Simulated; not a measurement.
# How long does CCSD(T) take for SiSeF2?

SiSeF2 (SMILES F[Si](F)=[Se]) has 4 atoms, and is taken here as neutral and with spin multiplicity 1. A run at the CCSD(T)/def2-TZVPP level (152 basis functions) finished in 23 s, on 1 thread of an Arm Neoverse V2. Every run below took under a minute.

Neighbour distances: Si–Se 2.05 Å, Si–F 1.60 Å. Single points, computed with an electronic-structure code. Hardware for each run: 1 thread of an Arm Neoverse V2.

| Method | Basis | Energy (hartree) | Correlation energy (hartree) | HOMO–LUMO gap (eV) | Dipole (D) | Wall time | Notes |
| --- | --- | --- | --- | --- | --- | --- | --- |
| PBE0 | def2-TZVPD (180 functions) | −2890.38204 | – | 5.63 | 0.46 | 6.9 s | also forces |
| CCSD(T) | def2-TZVPP (152 functions) | −2888.80211 | −0.90110 | – | – | 23 s | 16 frozen orbitals |

No cost ratio is given, since the runs differ in settings.

Another geometry was used too. Neighbour distances: Si–Se 2.07 Å, Si–F 1.59 Å. Single point, computed with an electronic-structure code. Settings: def2-SVP (78 functions); no search from other starts. r²SCAN-D4 took 1.5 s on 1 thread of an Arm Neoverse V2. Result: energy −2890.20285 hartree.

The CCSD(T)/def2-TZVPP run was launched with `dft run input.yaml --threads 1 --pin off --max-ram 2610MiB --events-out events.jsonl --progress --plain --runs-dir runs`.

Each time is the wall time of a single run on a host shared with other jobs, which makes it rough. The times of the program are those of a development build of December 2026. Unless noted, its times include a search for a lower state from other starts. Results belong to these settings; their convergence is not shown here.
